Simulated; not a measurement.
What HF and r²SCAN cost for CH5F2Si2

CH5F2Si2 (SMILES F[SiH+]C[SiH2]F) has 10 atoms, and is taken here with a charge of +1 and with spin multiplicity 1. A run at the r²SCAN-D4/def2-SVP level (103 basis functions) took 1.8 s, on 2 threads of an Intel Xeon Platinum 8375C (Ice Lake).

Neighbour distances: Si–F 1.58 to 1.60 Å, Si–C 1.84 to 2.00 Å, Si–H 1.44 to 1.45 Å, C–H 1.09 to 1.10 Å. Single points, run with an electronic-structure code. Each run used 2 threads of an Intel Xeon Platinum 8375C (Ice Lake).

Method     Basis                     Energy (hartree)  HOMO–LUMO gap (eV)  Wall time  Notes
r²SCAN-D4  def2-SVP (103 functions)  −819.05218        4.48                1.8 s      no search from other starts
HF         STO-3G (38 functions)     −807.44670        –                   0.24 s

No ratio is drawn from the two times, since the runs differ in settings.

The r²SCAN-D4/def2-SVP run was launched with:
    dft run input.yaml --threads 2 --pin off --max-ram 4350MiB --events-out events.jsonl --progress --plain --runs-dir runs

Times are wall-clock times, each measured once on a host shared with other jobs, which makes it rough. The program was a development build of December 2026, and later builds may differ in speed. Unless noted, its times include a search for a lower state from other starts. Results belong to these settings; their convergence is not shown here.
